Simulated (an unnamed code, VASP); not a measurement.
# Ga16SnAs15: results and run times by method

The system is a supercell of composition Ga16SnAs15 with a charge of −1 per cell. A relaxation of the atoms at the r²SCAN level (32 atoms, 2×2×2 shifted k mesh) finished in 3.0 min in the unnamed code, on 8 threads of an Arm Neoverse V1.

Starting cell: 32 atoms, edges of 9.814 Å, angles of 109.5°, 22.74 Å³ per atom. Relaxation of the atoms, run with the unnamed code. Further output: fields on a grid. Settings: plane waves to 500 eV with PAW; a 2×2×2 shifted k mesh; no spin polarisation. r²SCAN took 3.0 min on 8 threads of an Arm Neoverse V1. Result: gap 1.83 eV.

Another structure of this composition: 32 atoms, edges of 9.705 Å, angles of 109.5°, 21.99 Å³ per atom. Single point with forces, stress and fields on a grid, computed with VASP 6.6.1. Settings: plane waves to 400 eV with PAW (As, Ga_d, Sn_d); a 3×3×3 k mesh; no spin polarisation; LDA. Result: largest force 0.008 eV/Å.

The r²SCAN run was launched with `dft run input.yaml --threads 8 --pin off --max-ram 20480MiB --backend cpu --events-out ev --progress --plain --runs-dir out`.

Each time is the wall time of a single run on a shared host, where other jobs can slow it. The unnamed code was a development build of December 2026, and later builds may differ in speed. Gaps lie between the cell's highest filled and lowest empty level on the k mesh. The results hold for the settings shown, and need not be converged.
